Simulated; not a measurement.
# The cost of calculations on C10H8Br2N2Ni

C10H8Br2N2Ni has 23 atoms, and is taken here with a charge of −1 and with spin multiplicity 2. A run at the PBE0-D4/def2-TZVP level (561 basis functions) needed 1.8 min, on 8 threads of an Intel Xeon 6975P-C (Granite Rapids). Every run below took under five minutes.

Neighbour distances include: Ni–Br 2.30 Å, Ni–N 1.92 Å, C–N 1.35 to 1.36 Å, C–C 1.39 to 1.46 Å. Single points, run with an electronic-structure code. Settings: def2-TZVP (561 functions); unrestricted; no search from other starts; density fitting. Hardware for each run: 8 threads of an Intel Xeon 6975P-C (Granite Rapids).

| Method | Energy (hartree) | Wall time | Notes |
| --- | --- | --- | --- |
| PBE-D4 | −7150.85277 | 40 s | started from an earlier run |
| r²SCAN-D4 | −7152.12858 | 2.5 min | started from an earlier run |
| PBE0-D4 | −7151.02845 | 1.8 min |  |

No ratio to PBE-D4 is drawn for r²SCAN-D4 or PBE0-D4, because of different settings or a start from an earlier run. The highest filled level lies above zero in at least one run, where the extra charge is then held only by the finite basis. ⟨S²⟩ of the unrestricted determinant reaches 1.02, against 0.75 for a pure spin state.

The PBE0-D4 run was launched with `dft run in.yaml --threads 8 --pin off --events-out ev --progress --plain --max-ram 19148MiB`.

Times are wall-clock times, each measured once on a host shared with other jobs, which makes it rough. The times of the program are those of a development build of December 2026. The results hold for the settings shown, and need not be converged.
